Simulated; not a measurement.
# NaSiH2OBr2 at 2 levels of theory: results, times and hardware

NaSiH2OBr2 has 7 atoms, and is taken here with a charge of +1 and with spin multiplicity 1. A run at the PBE0-D4/def2-SVP level (121 basis functions) finished in 14 s, on 1 thread of an Arm Neoverse N1. Every run below took under a minute.

Neighbour distances: Si–Br 2.22 Å, Si–O 1.64 Å, Si–H 1.47 Å, O–H 0.96 Å. No bond of normal length joins SiH2OBr2 and Na, which come within 4.99 Å. Single point with forces, run with an electronic-structure code. Settings: def2-SVP (121 functions). PBE0-D4 took 14 s on 1 thread of an Arm Neoverse N1. Result: energy −5674.73178 hartree.

Another geometry was used too. Neighbour distances: Si–Br 2.24 Å, Si–O 1.66 Å, Si–H 1.49 Å, O–H 0.97 Å. No bond of normal length joins SiH2OBr2 and Na, which come within 4.40 Å. Single point with forces, computed with an electronic-structure code. Settings: def2-SVP (121 functions). PBE-D4 took 5.2 s on 1 thread of an Arm Neoverse V1. Result: energy −5674.50654 hartree.

The PBE0-D4 run was launched with `dft run input.yaml --threads 1 --pin off --max-ram 2560MiB --backend cpu --events-out ev --progress --plain --runs-dir out`.

Each time is the wall time of a single run on a shared host, where other jobs can slow it. The times of the program are those of a development build of December 2026. Unless noted, its times include a search for a lower state from other starts. The results hold for the settings shown, and need not be converged.
